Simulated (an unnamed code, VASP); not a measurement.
# How long does HSE06 take for ScZr7O15?

The system is a supercell of composition ScZr7O15 with a charge of −1 per cell. A run at the HSE06 level (23 atoms, 1×1×1 shifted k mesh) took 12 s in the unnamed code, on 8 threads of an Intel Xeon Platinum 8375C (Ice Lake), building on an earlier run.

Cell: 23 atoms, edges of 7.358 Å, angles of 121°, 121° and 88.2°, 12.05 Å³ per atom. Single points with forces, run with the unnamed code. Settings: a 1×1×1 shifted k mesh; no spin polarisation. Hardware for each run: 8 threads of an Intel Xeon Platinum 8375C (Ice Lake).
- PBE (plane waves to 550 eV with PAW (an earlier set)): 1.9 s; gap 1.17 eV, largest force 0.026 eV/Å
- r²SCAN (plane waves to 500 eV with PAW (an earlier set)): 2.9 s; gap 1.42 eV, largest force 0.104 eV/Å
- HSE06 (plane waves to 420 eV with PAW (an earlier set); started from an earlier run; also populations and analysis of states): 12 s; gap 2.13 eV, largest force 0.219 eV/Å

No ratio to PBE is drawn for r²SCAN or HSE06, since the runs differ in settings. At one k point in this cell, the results of HSE06 may be off.

The cell is the same as above. Single points with forces and stress, run with VASP 6.6.1. Settings: plane waves to 520 eV with PAW (O, Sc_sv, Zr_sv); no spin polarisation. Each run used one NVIDIA H100 GPU and 1 MPI rank on an AMD EPYC 7R13 (Zen 3).
- PBE (2×2×2 shifted mesh): largest force 0.424 eV/Å
- HSE06 (1×1×1 shifted mesh; PRECFOCK = Fast; symmetry off): largest force 0.176 eV/Å

The HSE06 (unnamed code) run was launched with `dft run input.yaml --threads 8 --pin off --max-ram 18841MiB --backend cpu --events-out ev --progress --plain --runs-dir out`.

Times are wall-clock times, each measured once on a host shared with other jobs, which makes it rough. Other jobs may have used the GPU too. The times of the unnamed code are those of a development build of December 2026. Gaps lie between the cell's highest filled and lowest empty level on the k mesh. The 1×1×1 mesh is coarse, and a denser one would cost more. The results hold for the settings shown, and need not be converged.
